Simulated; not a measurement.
# Timings for C4H4FNO: r²SCAN, CCSD(T) and more

C4H4FNO (SMILES Cc1ncc(F)o1) has 11 atoms, and is taken here as neutral and with spin multiplicity 1. A run at the CCSD(T)/def2-SVP level (118 basis functions) needed 19 s, on 2 threads of an Intel Xeon at 2.7 GHz.

Neighbour distances include: C–F 1.31 Å, C–O 1.35 to 1.38 Å, C–N 1.29 to 1.39 Å, C–C 1.36 to 1.48 Å. Single points, run with an electronic-structure code. Each one ran with 2 threads of an Intel Xeon at 2.7 GHz.

| Method | Basis | Energy (hartree) | Correlation energy (hartree) | Wall time | Notes |
| --- | --- | --- | --- | --- | --- |
| MP2 | def2-TZVPP (273 functions) | −383.98589 | −1.31001 | 9.6 s | 7 frozen orbitals |
| CCSD(T) | def2-SVP (118 functions) | −383.34292 | −1.11787 | 19 s | 7 frozen orbitals |

No cost ratio is given, since the runs differ in settings.

Another geometry was used too. Neighbour distances include: C–F 1.32 Å, C–O 1.35 to 1.36 Å, C–N 1.29 to 1.37 Å, C–C 1.35 to 1.48 Å. Single point, run with an electronic-structure code. Settings: def2-SVP (118 functions); no search from other starts. r²SCAN-D4 took 2.0 s on 2 threads of an Intel Xeon at 2.7 GHz. Result: energy −384.14240 hartree.

The CCSD(T)/def2-SVP run was launched with `dft run input.yaml --threads 2 --pin off --max-ram 4350MiB --events-out events.jsonl --progress --plain --runs-dir runs`.

Each time is the wall time of a single run on a host shared with other jobs, which makes it rough. The times of the program are those of a development build of December 2026. Unless noted, its times include a search for a lower state from other starts. The results hold for the settings shown, and need not be converged.
